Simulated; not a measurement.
# Timings for CH5BS2: HF and ωB97M-V

CH5BS2 has 9 atoms, and is taken here with a charge of −1 and with spin multiplicity 2. A run at the ωB97M-V/STO-3G level (33 basis functions) needed 19 s, on 2 threads of an Arm Neoverse V2. Every run below took under a minute.

Neighbour distances include: C–S 1.80 to 1.82 Å, B–S 1.75 Å, S–H 1.34 Å, C–H 1.09 Å. Single points, run with an electronic-structure code. Settings: unrestricted. Hardware for each run: 2 threads of an Arm Neoverse V2.

| Method | Basis | Energy (hartree) | Wall time | Notes |
| --- | --- | --- | --- | --- |
| HF | def2-TZVP (166 functions) | −860.52855 | 4.4 s | also forces |
| ωB97M-V | STO-3G (33 functions) | −852.61324 | 19 s | no search from other starts |

No cost ratio is given, since the runs differ in settings.

The ωB97M-V/STO-3G run was launched with `dft run in.yaml --threads 2 --pin off --events-out ev --progress --plain --max-ram 4352MiB`.

Times are wall-clock times, each measured once on a host shared with other jobs, which makes it rough. The program was a development build of December 2026, and later builds may differ in speed. Unless noted, its times include a search for a lower state from other starts. Results belong to these settings; their convergence is not shown here.
